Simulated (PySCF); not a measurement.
C2H9GeNSSi: results and run times by method

C2H9GeNSSi (SMILES C[C](=S)[GeH2][NH][SiH3]) has 15 atoms, and is taken here as neutral and with spin multiplicity 1. An NMR calculation at the PBE0/pcSseg-1 level (185 basis functions) took 46 s in PySCF, on 1 thread of an Intel Xeon at 2.7 GHz. Every run below took under five minutes.

Neighbour distances include: Ge–N 1.84 Å, Ge–C 1.98 Å, C–S 1.62 Å, Si–N 1.73 Å. NMR calculations, computed with PySCF 2.14.0 (with in-house routines). Settings: pcSseg-1 (185 functions); density fitting. Hardware for each run: 1 thread of an Intel Xeon at 2.7 GHz.

Method  Mean C shielding (ppm)  Mean H shielding (ppm)  HOMO–LUMO gap (eV)  Wall time  Notes
PBE     −7.9                    27.24                   1.84                70 s
PBE0    −11.7                   27.30                   3.99                46 s       continuum solvent, tetrahydrofuran

No ratio is drawn from the two times, since the runs differ in settings.

Times are wall-clock times, each measured once on a host shared with other jobs, which makes it rough. The results hold for the settings shown, and need not be converged.
